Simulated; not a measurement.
# CH4AlNS: results and run times by method

CH4AlNS has 8 atoms, and is taken here as neutral and with spin multiplicity 1. A run at the CCSD(T)/def2-TZVPP level (202 basis functions) finished in 55 s, on 2 threads of an Arm Neoverse V2.

Neighbour distances include: Al–S 2.20 Å, C–S 1.85 Å, Al–N 1.84 Å, Al–C 2.22 Å. No bond of normal length joins CH2AlNS and H2, which come within 2.19 Å. Single points, run with an electronic-structure code. Settings: def2-TZVPP (202 functions). Each one ran with 2 threads of an Arm Neoverse V2.

| Method | Energy (hartree) | Correlation energy (hartree) | HOMO–LUMO gap (eV) | Wall time | Notes |
| --- | --- | --- | --- | --- | --- |
| PBE-D4 | −735.51111 | – | – | 2.3 s |  |
| r²SCAN-D4 | −735.82395 | – | – | 5.0 s |  |
| B3LYP-D4 | −735.98157 | – | – | 2.9 s |  |
| PBE0-D4 | −735.56631 | – | 5.72 | 3.2 s |  |
| ωB97M-V | −735.85061 | – | – | 10 s |  |
| CCSD(T) | −734.82531 | −0.69523 | – | 55 s | 12 frozen orbitals |

With matching settings and hardware, r²SCAN-D4 took about 2.1 times as long as PBE-D4, ωB97M-V about 4.3 times and CCSD(T) about 24 times.

The CCSD(T) run was launched with `dft run in.yaml --threads 2 --pin off --events-out ev --progress --plain --max-ram 4352MiB`.

Each time is the wall time of a single run on a host shared with other jobs, which makes it rough. The program was a development build of December 2026, and later builds may differ in speed. Unless noted, its times include a search for a lower state from other starts. Results belong to these settings; their convergence is not shown here.
